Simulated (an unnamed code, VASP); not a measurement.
# What r²SCAN cost for ScCr3

The system is a crystal of composition ScCr3. A run at the r²SCAN level (4 atoms, 4×4×4 k mesh) finished in 20 s in the unnamed code, on 1 thread of an Arm Neoverse V1.

Starting cell: 4 atoms, space group Pm-3m, edges of 3.762 Å, angles of 90°, 13.31 Å³ per atom. Relaxation of cell and atoms, computed with VASP 6.6.1. Further output: populations. Settings: plane waves to 500 eV with PAW (Cr_pv, Sc_sv); a 4×4×4 k mesh; spin-polarised; PBE. Result: relaxed volume 14.24 Å³/atom, no gap, net moment 2.11 μB.

Another cell: 4 atoms, space group Pm-3m, edges of 4.335 Å, angles of 90°, 20.36 Å³ per atom. Single point with forces, stress and populations, computed with the unnamed code. Settings: plane waves to 500 eV with PAW; a 4×4×4 k mesh; spin-polarised. r²SCAN took 20 s on 1 thread of an Arm Neoverse V1. Result: no gap, pressure −4.8 GPa, net moment 12.66 μB.

The r²SCAN run was launched with `dft run input.yaml --threads 1 --pin off --max-ram 2560MiB --backend cpu --events-out ev --progress --plain --runs-dir out`.

Times are wall-clock times, each measured once on a shared host, where other jobs can slow it. The times of the unnamed code are those of a development build of December 2026. Some runs may not have reached the lowest state. Results belong to these settings; their convergence is not shown here.
